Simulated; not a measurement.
# Mg107FeO108 at 2 levels of theory: results, times and hardware

The system is a supercell of composition Mg107FeO108. A run at the HSE06 level (216 atoms, 1×1×1 shifted k mesh) needed 2.6 min, on one NVIDIA GB200 GPU and 8 threads of an Arm Neoverse V2.

Cell: 216 atoms, edges of 12.643 Å, angles of 90°, 9.36 Å³ per atom. Single point with forces, populations and analysis of states, computed with an electronic-structure code. Settings: plane waves to 420 eV with PAW; a 1×1×1 shifted k mesh; no spin polarisation; symmetry off. HSE06 took 2.6 min on one NVIDIA GB200 GPU and 8 threads of an Arm Neoverse V2. Result: gap 5.05 eV, largest force 0.114 eV/Å.

Starting cell: 216 atoms, edges of 12.643 Å, angles of 90°, 9.36 Å³ per atom. Its atoms' positions may differ from those above. Relaxation of the atoms, run with an electronic-structure code. Further output: populations. Settings: plane waves to 420 eV with PAW; a 1×1×1 shifted k mesh; no spin polarisation; symmetry off. PBEsol took 9.1 s on one NVIDIA GB200 GPU and 8 threads of an Arm Neoverse V2. Result: gap 1.27 eV.

The HSE06 run was launched with `dft run in.yaml --threads 8 --pin off --max-ram 118750MiB --runs-dir r --events-out ev --progress --plain --backend cuda --devices 0, --max-vram 170GiB`.

Each time is the wall time of a single run on a shared host, where other jobs can slow it. Other jobs may have used the GPU too. The program was a development build of December 2026, and later builds may differ in speed. Gaps lie between the cell's highest filled and lowest empty level on the k mesh. Results belong to these settings; their convergence is not shown here.
